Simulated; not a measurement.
# What PBE and CCSD(T) cost for CH4BClSi

CH4BClSi has 8 atoms, and is taken here as neutral and with spin multiplicity 1. A run at the CCSD(T)/def2-TZVPP level (202 basis functions) took 72 s, on 2 threads of an Arm Neoverse V2.

Neighbour distances include: B–Cl 2.10 Å, Si–C 1.63 Å, B–Si 2.01 Å, Cl–H 1.29 Å. Single points, computed with an electronic-structure code. Settings: def2-TZVPP (202 functions). Each run used 2 threads of an Arm Neoverse V2.

| Method | Energy (hartree) | Correlation energy (hartree) | HOMO–LUMO gap (eV) | Wall time | Notes |
| --- | --- | --- | --- | --- | --- |
| PBE-D4 | −814.51281 | – | – | 2.7 s |  |
| r²SCAN-D4 | −814.83698 | – | – | 6.0 s |  |
| B3LYP-D4 | −814.98992 | – | – | 3.2 s |  |
| PBE0-D4 | −814.57679 | – | 3.93 | 3.8 s |  |
| ωB97M-V | −814.84979 | – | – | 12 s |  |
| CCSD(T) | −813.84728 | −0.68198 | – | 72 s | 12 frozen orbitals |

With matching settings and hardware, r²SCAN-D4 took about 2.3 times as long as PBE-D4, ωB97M-V about 4.5 times and CCSD(T) about 27 times.

The CCSD(T) run was launched with `dft run in.yaml --threads 2 --pin off --events-out ev --progress --plain --max-ram 4352MiB`.

Each time is the wall time of a single run on a shared host, where other jobs can slow it. The program was a development build of December 2026, and later builds may differ in speed. Unless noted, its times include a search for a lower state from other starts. The results hold for the settings shown, and need not be converged.
